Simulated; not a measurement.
# How long does HSE06 take for Mo24CuS48?

The system is a supercell of composition Mo24CuS48. A run at the HSE06 level (73 atoms, 1×1×1 shifted k mesh) finished in 67 s, on one NVIDIA H100 GPU and 4 threads of an AMD EPYC 7R13 (Zen 3), building on an earlier run. Every run below took under five minutes.

Cell: 73 atoms, edges of 10.816, 10.816 and 12.083 Å, angles of 90°, 90° and 120°, 16.77 Å³ per atom. Single points with forces, run with an electronic-structure code. Settings: spin-polarised; total moment held. Each one ran with one NVIDIA H100 GPU and 4 threads of an AMD EPYC 7R13 (Zen 3).

| Method | Basis | k mesh | Gap (eV) | Largest force (eV/Å) | Net moment (μB) | Wall time | Notes |
| --- | --- | --- | --- | --- | --- | --- | --- |
| PBE | PAW (an earlier set), 420 eV | 2×2×2 shifted | none | 0.100 | 1.00 | 23 s | started from an earlier run; also populations, field gradients and analysis of states |
| r²SCAN | PAW (an earlier set), 500 eV | 1×1×1 shifted | 0.12 | 0.217 | 1.00 | 10 s |  |
| HSE06 | PAW (an earlier set), 420 eV | 1×1×1 shifted | – | 0.583 | – | 67 s | started from an earlier run; also populations, field gradients and analysis of states |

No ratio to PBE is drawn for r²SCAN or HSE06, since the runs differ in settings. At one k point in this cell, the results of HSE06 may be off.

Times are wall-clock times, each measured once on a shared host, where other jobs can slow it. Other jobs may have used the GPU too. The program was a development build of December 2026, and later builds may differ in speed. With spin, its times can include a search for a lower state. Gaps lie between the cell's highest filled and lowest empty level on the k mesh. Results belong to these settings; their convergence is not shown here.
